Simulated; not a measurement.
# The cost of calculations on GaSi2H7O2

GaSi2H7O2 (SMILES [OH][GaH][SiH2]O[SiH3]) has 12 atoms, and is taken here as neutral and with spin multiplicity 1. A run at the r²SCAN-D4/def2-SVP level (131 basis functions) took 3.3 s, on 2 threads of an Arm Neoverse V2.

Neighbour distances include: Ga–Si 2.40 Å, Ga–O 1.72 Å, Si–O 1.62 to 1.63 Å, Ga–H 1.63 Å. Single points, run with an electronic-structure code. Each one ran with 2 threads of an Arm Neoverse V2.

| Method | Basis | Energy (hartree) | HOMO–LUMO gap (eV) | Wall time | Notes |
| --- | --- | --- | --- | --- | --- |
| r²SCAN-D4 | def2-SVP (131 functions) | −2657.88205 | 4.18 | 3.3 s | no search from other starts |
| HF | STO-3G (53 functions) | −2623.86718 | – | 0.42 s |  |

No cost ratio is given, since the runs differ in settings.

The r²SCAN-D4/def2-SVP run was launched with `dft run input.yaml --threads 2 --pin off --max-ram 6090MiB --events-out events.jsonl --progress --plain --runs-dir runs`.

Each time is the wall time of a single run on a shared host, where other jobs can slow it. The times of the program are those of a development build of December 2026. Unless noted, its times include a search for a lower state from other starts. The results hold for the settings shown, and need not be converged.
